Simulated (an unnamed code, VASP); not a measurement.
# Hg6Cd10Te16 at 2 levels of theory: results, times and hardware

The system is an interface cell of composition Hg6Cd10Te16. A run at the HSE06 level (32 atoms, 4×3×1 k mesh) took 60 s in the unnamed code, on one NVIDIA GB200 GPU and 8 threads of an Arm Neoverse V2.

Cell: 32 atoms, edges of 4.589, 6.489 and 36.804 Å, angles of 90°. Single point with forces, populations and analysis of states, computed with the unnamed code. Settings: plane waves to 420 eV with PAW; a 4×3×1 k mesh; no spin polarisation. HSE06 took 60 s on one NVIDIA GB200 GPU and 8 threads of an Arm Neoverse V2. Result: gap 0.58 eV, largest force 0.028 eV/Å.

Another structure of this composition: 32 atoms, edges of 4.589, 6.489 and 36.787 Å, angles of 90°. Single point with forces and stress, computed with VASP 6.6.1. Settings: plane waves to 400 eV with PAW (Cd, Hg, Te); a 6×4×1 k mesh; no spin polarisation; PBEsol with 1 MPI rank on an AMD EPYC (Zen 5). Result: gap 0.07 eV, largest force 0.057 eV/Å.

The HSE06 run was launched with `dft run in.yaml --threads 8 --pin off --max-ram 118750MiB --runs-dir r --events-out ev --progress --plain --backend cuda --devices 0, --max-vram 170GiB`.

Times are wall-clock times, each measured once on a host shared with other jobs, which makes it rough. Other jobs may have used the GPU too. The times of the unnamed code are those of a development build of December 2026. Gaps lie between the cell's highest filled and lowest empty level on the k mesh. Results belong to these settings; their convergence is not shown here.
